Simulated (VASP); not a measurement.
# Timings for NaLaSiO4: PBE and r²SCAN

The system is a periodic cell of composition NaLaSiO4. A run at the r²SCAN level (28 atoms, 3×4×2 k mesh) took 7.3 min in VASP, on one NVIDIA H100 GPU and 4 MPI ranks on an AMD EPYC 7R13 (Zen 3). Every run below took under ten minutes.

Cell: 28 atoms, space group Pnma, edges of 7.146, 5.504 and 9.611 Å, angles of 90°, 13.50 Å³ per atom. Single points with forces, stress and field gradients, run with VASP 6.6.1. Settings: a 3×4×2 k mesh; no spin polarisation.

| Method | Basis | Gap (eV) | Pressure (GPa) | Largest force (eV/Å) | Wall time | Hardware |
| --- | --- | --- | --- | --- | --- | --- |
| PBE | PAW (La, Na_pv, O, Si), 520 eV | 4.30 | −0.2 | 0.156 | 5.9 min | 1 × NVIDIA H100 + 1 MPI rank, AMD EPYC 7R13 (Zen 3) |
| r²SCAN | PAW (La, Na_pv, O, Si), 580 eV | 4.96 | −3.9 | 0.507 | 7.3 min | 1 × NVIDIA H100 + 4 MPI ranks, AMD EPYC 7R13 (Zen 3) |

No ratio is drawn from the two times, since the runs differ in hardware and settings. The time of r²SCAN includes a first step with PBE, which took 3.2 min. A busy host probably lengthened the runs of PBE and r²SCAN.

Each step of the r²SCAN run was launched with `mpirun -np 4 vasp_std > vasp.out`.

Times are wall-clock times, each measured once on a shared host, where other jobs can slow it. Other jobs may have used the GPU too. Gaps are read on the k mesh, which can miss the band edges. Results belong to these settings; their convergence is not shown here.
